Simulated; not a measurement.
Timings for AlSnSiNH6: HF and r²SCAN

AlSnSiNH6 has 10 atoms, and is taken here as neutral and with spin multiplicity 1. A run at the r²SCAN-D4/def2-SVP level (106 basis functions) needed 1.3 s, on 2 threads of an Intel Xeon 6975P-C (Granite Rapids). Every run below took under ten seconds.

Neighbour distances include: Al–Sn 2.85 Å, Si–N 1.63 Å, Al–N 1.80 Å, Sn–H 1.80 Å. Single points, computed with an electronic-structure code. Each one ran with 2 threads of an Intel Xeon 6975P-C (Granite Rapids).

Method     Basis                     Energy (hartree)  HOMO–LUMO gap (eV)  Wall time  Notes
r²SCAN-D4  def2-SVP (106 functions)  −804.32014        2.79                1.3 s      no search from other starts; core potential
HF         STO-3G (56 functions)     −6545.03711       –                   0.42 s

No cost ratio is given, since the runs differ in settings.

The r²SCAN-D4/def2-SVP run was launched with:
    dft run input.yaml --threads 2 --pin off --max-ram 4350MiB --events-out events.jsonl --progress --plain --runs-dir runs

Times are wall-clock times, each measured once on a host shared with other jobs, which makes it rough. The times of the program are those of a development build of December 2026. Unless noted, its times include a search for a lower state from other starts. The results hold for the settings shown, and need not be converged.
